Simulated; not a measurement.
# How long does PBE0 take for Sn21AsH28?

Sn21AsH28 has 50 atoms, and is taken here with a charge of +1 and with spin multiplicity 3, which need not be its ground state. A run at the PBE0-D4/def2-TZVP level (1266 basis functions) needed 54 s, on one NVIDIA H100 GPU and 11 threads of an AMD EPYC 7R13 (Zen 3).

Neighbour distances: Sn–Sn 2.80 to 2.82 Å, Sn–As 2.66 to 2.67 Å, Sn–H 1.72 to 1.73 Å. Single points, run with an electronic-structure code. Settings: def2-TZVP (1266 functions); unrestricted; no search from other starts; density fitting; core potential. Each run used one NVIDIA H100 GPU and 11 threads of an AMD EPYC 7R13 (Zen 3).
- PBE-D4 (started from an earlier run): 19 s; energy −6752.97540 hartree
- PBE0-D4: 54 s; energy −6753.25901 hartree

No cost ratio is given, since the runs differ in settings.

The PBE0-D4 run was launched with `dft run in.yaml --threads 11 --pin off --events-out ev --progress --plain --max-ram 120832MiB --backend cuda --devices 0, --max-vram 75GiB`.

Each time is the wall time of a single run on a host shared with other jobs, which makes it rough. The times of the program are those of a development build of December 2026. Results belong to these settings; their convergence is not shown here.
